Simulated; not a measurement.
# H12S6 at 2 levels of theory: results, times and hardware

The system is a disordered cell of composition H12S6. A relaxation of the atoms at the r²SCAN-D3(BJ) level (18 atoms, 1×1×1 k mesh) finished in 2.7 min, on 1 thread of an Arm Neoverse V2. Every run below took under five minutes.

Starting cell: 18 atoms, edges of 7.764 Å, angles of 90°, 26.00 Å³ per atom. Relaxation of the atoms, run with an electronic-structure code. Settings: plane waves to 500 eV with PAW; a 1×1×1 k mesh; no spin polarisation. r²SCAN-D3(BJ) took 2.7 min on 1 thread of an Arm Neoverse V2. Result: gap 4.74 eV.

Another structure of this composition, at the start: 18 atoms, edges of 7.114 Å, angles of 90°, 20.00 Å³ per atom. Relaxation of the atoms, computed with an electronic-structure code. Further output: fields on a grid. Settings: plane waves to 420 eV with PAW; a 1×1×1 k mesh; no spin polarisation. PBE took 21 s on 1 thread of an Arm Neoverse V1. Result: gap 3.96 eV.

The r²SCAN-D3(BJ) run was launched with `dft run input.yaml --threads 1 --pin off --max-ram 3072MiB --backend cpu --events-out ev --progress --plain --runs-dir out`.

Times are wall-clock times, each measured once on a host shared with other jobs, which makes it rough. The program was a development build of December 2026, and later builds may differ in speed. Gaps lie between the cell's highest filled and lowest empty level on the k mesh. The 1×1×1 mesh is coarse, and a denser one would cost more. Results belong to these settings; their convergence is not shown here.
